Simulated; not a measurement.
The cost of calculations on CF3I

CF3I (SMILES FC(F)(F)[I+]) has 5 atoms, and is taken here with a charge of +1 and with spin multiplicity 2. A run at the MP2/def2-QZVPP level (302 basis functions) took 2.3 min, on 4 threads of an Arm Neoverse N1.

Neighbour distances: C–I 2.36 Å, C–F 1.28 to 1.29 Å. Single points, run with an electronic-structure code. Settings: unrestricted; core potential. Each run used 4 threads of an Arm Neoverse N1.

Method     Basis                       Energy (hartree)  Correlation energy (hartree)  Wall time  Notes
LDA        def2-TZVPP                  −632.46577        –                             11 s
PBE-D4     def2-TZVPP                  −634.78494        –                             22 s
r²SCAN-D4  def2-TZVPP                  −635.08841        –                             80 s
B3LYP-D4   def2-TZVPP                  −635.20270        –                             38 s
PBE0-D4    def2-SVP (82 functions)     −634.37719        –                             6.0 s
ωB97M-V    def2-TZVPP                  −635.01181        –                             99 s
B2PLYP     def2-TZVPP                  −634.74995        –                             29 s       8 frozen orbitals
MP2        def2-QZVPP (302 functions)  −634.25726        −1.60974                      2.3 min    8 frozen orbitals
CCSD(T)    def2-TZVPP                  −634.00787        −1.37656                      9.7 min    8 frozen orbitals

No ratio to PBE-D4/def2-TZVPP is drawn for the higher levels, because of different settings or searches for a lower state.

The MP2/def2-QZVPP run was launched with:
    dft run input.yaml --threads 4 --pin off --max-ram 10240MiB --backend cpu --events-out ev --progress --plain --runs-dir out

Each time is the wall time of a single run on a shared host, where other jobs can slow it. The times of the program are those of a development build of December 2026. Unless noted, its times include a search for a lower state from other starts. The results hold for the settings shown, and need not be converged.
